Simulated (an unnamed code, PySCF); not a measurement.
C4HClN2O at 3 levels of theory: results, times and hardware

C4HClN2O (SMILES N#Cc1conc1Cl) has 9 atoms, and is taken here as neutral and with spin multiplicity 1.

Neighbour distances include: C–Cl 1.68 Å, N–O 1.35 Å, C–O 1.33 Å, C–N 1.14 to 1.31 Å. Single points, computed with the unnamed code. Each one ran with 2 threads of an Arm Neoverse V2.

Method     Basis                     Energy (hartree)  Wall time  Notes
r²SCAN-D4  def2-SVP (121 functions)  −797.26032        2.5 s      no search from other starts
HF         STO-3G (45 functions)     −786.02549        0.24 s

No ratio is drawn from the two times, since the runs differ in settings.

Another geometry was used too. Neighbour distances include: C–Cl 1.69 Å, N–O 1.35 Å, C–O 1.33 Å, C–N 1.14 to 1.31 Å. TDDFT calculation with polarisability and fields on a grid, run with PySCF 2.14.0 (with in-house routines). Settings: def2-SVPD (178 functions); density fitting; PBE0 (6 singlets and 2 triplets). Result: lowest singlet excitation 5.96 eV, HOMO–LUMO gap 6.83 eV.

The r²SCAN-D4/def2-SVP run was launched with:
    dft run input.yaml --threads 2 --pin off --max-ram 4350MiB --events-out events.jsonl --progress --plain --runs-dir runs

Each time is the wall time of a single run on a shared host, where other jobs can slow it. The unnamed code was a development build of December 2026, and later builds may differ in speed. Unless noted, its times include a search for a lower state from other starts. The results hold for the settings shown, and need not be converged.
